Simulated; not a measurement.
# The cost of calculations on H3SeO

H3SeO (SMILES [OH2+][SeH]) has 5 atoms, and is taken here with a charge of +1 and with spin multiplicity 1. A run at the CCSD(T)/def2-TZVPP level (121 basis functions) took 12 s, on 2 threads of an Arm Neoverse V1.

Neighbour distances: Se–O 1.92 Å, Se–H 1.47 Å, O–H 0.97 Å. Single points, run with an electronic-structure code. Settings: def2-TZVPP (121 functions). Hardware for each run: 2 threads of an Arm Neoverse V1.

| Method | Energy (hartree) | Correlation energy (hartree) | HOMO–LUMO gap (eV) | Wall time | Notes |
| --- | --- | --- | --- | --- | --- |
| PBE-D4 | −2477.83922 | – | – | 1.0 s |  |
| r²SCAN-D4 | −2478.22571 | – | – | 2.3 s |  |
| B3LYP-D4 | −2478.32059 | – | – | 1.4 s |  |
| PBE0-D4 | −2477.91408 | – | 4.56 | 1.3 s |  |
| ωB97M-V | −2478.11568 | – | – | 4.4 s |  |
| CCSD(T) | −2476.71865 | −0.54466 | – | 12 s | 10 frozen orbitals |

On like hardware and at like settings, r²SCAN-D4 took about 2.3 times as long as PBE-D4, ωB97M-V about 4.4 times and CCSD(T) about 12 times.

The CCSD(T) run was launched with `dft run in.yaml --threads 2 --pin off --events-out ev --progress --plain --max-ram 4352MiB`.

Times are wall-clock times, each measured once on a shared host, where other jobs can slow it. The times of the program are those of a development build of December 2026. Unless noted, its times include a search for a lower state from other starts. The results hold for the settings shown, and need not be converged.
